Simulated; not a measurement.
# What PBE and r²SCAN cost for Zr8N7

The system is a supercell of composition Zr8N7. A run at the r²SCAN level (15 atoms, 3×3×3 k mesh) needed 5.2 s, on 4 threads of an Intel Xeon 6975P-C (Granite Rapids). Every run below took under a minute.

Cell: 15 atoms, edges of 6.499 Å, angles of 60°, 12.94 Å³ per atom. Single points with forces, computed with an electronic-structure code. Settings: no spin polarisation. Each run used 4 threads of an Intel Xeon 6975P-C (Granite Rapids).

| Method | Basis | k mesh | Gap (eV) | Largest force (eV/Å) | Wall time |
| --- | --- | --- | --- | --- | --- |
| LDA | PAW (an earlier set), 420 eV | 3×3×3 | none | 0.253 | 2.3 s |
| PBE | PAW (an earlier set), 420 eV | 6×6×6 | none | 0.023 | 19 s |
| r²SCAN | PAW (an earlier set), 500 eV | 3×3×3 | none | 0.009 | 5.2 s |

No ratio to PBE is drawn for r²SCAN, since the runs differ in settings.

The r²SCAN run was launched with `dft run input.yaml --threads 4 --pin off --max-ram 9420MiB --backend cpu --events-out ev --progress --plain --runs-dir out`.

Times are wall-clock times, each measured once on a shared host, where other jobs can slow it. The program was a development build of December 2026, and later builds may differ in speed. Results belong to these settings; their convergence is not shown here.
